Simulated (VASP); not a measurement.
# Timings for Au3Tl: LDA, r²SCAN and more

The system is a crystal of composition Au3Tl. A run at the r²SCAN level (4 atoms, 9×9×9 k mesh) finished in 13 min in VASP, with 1 MPI rank on an AMD EPYC (Zen 5).

Cell: 4 atoms, space group I4/mmm, edges of 5.460 Å, angles of 134.7°, 134.7° and 66°, 20.25 Å³ per atom. Single points with forces and stress, computed with VASP 6.6.1. Settings: no spin polarisation.

| Method | Basis | k mesh | Gap (eV) | Pressure (GPa) | Wall time | Hardware |
| --- | --- | --- | --- | --- | --- | --- |
| LDA | PAW (Au, Tl_d), 520 eV | 8×8×8 | none | −10.5 | 3.3 min | 1 MPI rank, Intel Xeon Platinum 8488C (Sapphire Rapids) |
| PBEsol | PAW (Au, Tl_d), 500 eV | 7×7×7 | none | −7.4 | 80 s | 1 MPI rank, AMD EPYC (Zen 5) |
| r²SCAN | PAW (Au, Tl_d), 550 eV | 9×9×9 | none | −3.3 | 13 min | 1 MPI rank, AMD EPYC (Zen 5) |

No ratio to LDA is drawn for r²SCAN, since the runs differ in hardware and settings. The time of r²SCAN includes a first step with PBE, which took 2.8 min.

Each step of the r²SCAN run was launched with `mpirun -np 1 vasp_std > vasp.out`.

Times are wall-clock times, each measured once on a shared host, where other jobs can slow it. The results hold for the settings shown, and need not be converged.
